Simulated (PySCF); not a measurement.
# ThOCl at 2 levels of theory: results, times and hardware

ThOCl has 3 atoms, and is taken here with a charge of +1 and with spin multiplicity 1. A run at the B3LYP level (119 basis functions) finished in 5.6 s in PySCF, on 2 threads of an Arm Neoverse V1, building on an earlier run.

Neighbour distances: Th–Cl 2.52 Å, Th–O 1.81 Å. Single points with forces, computed with PySCF 2.14.0. Settings: Th Stuttgart RSC 1997 with ECP60, O def2-SVP, Cl def2-SVP (119 functions); density fitting; started from an earlier run. Hardware for each run: 2 threads of an Arm Neoverse V1.

| Method | Energy (hartree) | HOMO–LUMO gap (eV) | Wall time |
| --- | --- | --- | --- |
| B3LYP | −942.85139 | 5.23 | 5.6 s |
| ωB97X | −942.72547 | 10.21 | 8.0 s |

No ratio is drawn from the two times, because of a start from an earlier run.

The B3LYP run was launched with `OMP_NUM_THREADS=2 python run.py`.

Times are wall-clock times, each measured once on a shared host, where other jobs can slow it. The results hold for the settings shown, and need not be converged.
